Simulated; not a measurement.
SnH2SCl2: results and run times by method

SnH2SCl2 (SMILES [SH][SnH]([Cl])[Cl]) has 6 atoms, and is taken here as neutral and with spin multiplicity 1. A run at the CCSD(T)/def2-QZVPP level (352 basis functions) finished in 17 s, on one NVIDIA H100 GPU and 2 threads of an AMD EPYC 7R13 (Zen 3). Every run below took under a minute.

Neighbour distances: Sn–Cl 2.31 to 2.32 Å, Sn–S 2.38 Å, Sn–H 1.70 Å, S–H 1.35 Å. Single points, run with an electronic-structure code. Settings: core potential.

Method     Basis                       Energy (hartree)  Correlation energy (hartree)  HOMO–LUMO gap (eV)  Dipole (D)  Wall time  Hardware                                            Notes
BLYP-D4    def2-TZVPP (204 functions)  −1534.19960       –                             3.87                –           6.5 s      2 threads, AMD EPYC 7R13 (Zen 3)
revPBE-D4  def2-TZVPP (204 functions)  −1534.07029       –                             4.03                –           6.0 s      2 threads, AMD EPYC 7R13 (Zen 3)
B97M-V     def2-TZVPP (204 functions)  −1533.91904       –                             4.66                –           19 s       2 threads, AMD EPYC 7R13 (Zen 3)
r²SCAN-D4  def2-TZVPP (204 functions)  −1534.24910       –                             4.50                2.38        10 s       2 threads, AMD EPYC 7R13 (Zen 3)                    also forces
HSE06-D4   def2-TZVPP (204 functions)  −1533.79887       –                             5.39                –           11 s       2 threads, AMD EPYC 7R13 (Zen 3)
LC-ωPBE    def2-TZVPP (204 functions)  −1533.92096       –                             11.15               –           8.5 s      2 threads, AMD EPYC 7R13 (Zen 3)
PBE0-D4    def2-TZVPP (204 functions)  −1533.82346       –                             6.16                –           12 s       2 threads, AMD EPYC 7R13 (Zen 3)
PBE-QIDH   def2-TZVPP (204 functions)  −1533.37004       –                             –                   –           15 s       2 threads, AMD EPYC 7R13 (Zen 3)                    19 frozen orbitals
RPA@PBE    def2-TZVPP (204 functions)  −1532.51897       −1.37160                      –                   –           11 s       2 threads, AMD EPYC 7R13 (Zen 3)                    19 frozen orbitals
CCSD(T)    def2-TZVPP (204 functions)  −1532.15954       −0.95130                      –                   –           14 s       1 × NVIDIA H100 + 2 threads, AMD EPYC 7R13 (Zen 3)  19 frozen orbitals
CCSD(T)    def2-QZVPP (352 functions)  −1532.44781       −1.19992                      –                   –           17 s       1 × NVIDIA H100 + 2 threads, AMD EPYC 7R13 (Zen 3)  19 frozen orbitals

No ratio to BLYP-D4/def2-TZVPP is drawn for the higher levels, because of different hardware or settings or possibly different loads on the hosts. A busy host probably lengthened several of these runs.

The CCSD(T)/def2-QZVPP run was launched with:
    dft run in.yaml --threads 2 --pin off --events-out ev --progress --plain --max-ram 32768MiB --backend cuda --devices 0, --max-vram 18GiB

Times are wall-clock times, each measured once on a host shared with other jobs, which makes it rough. Other jobs may have used the GPU too. The program was a development build of December 2026, and later builds may differ in speed. Unless noted, its times include a search for a lower state from other starts. The results hold for the settings shown, and need not be converged.
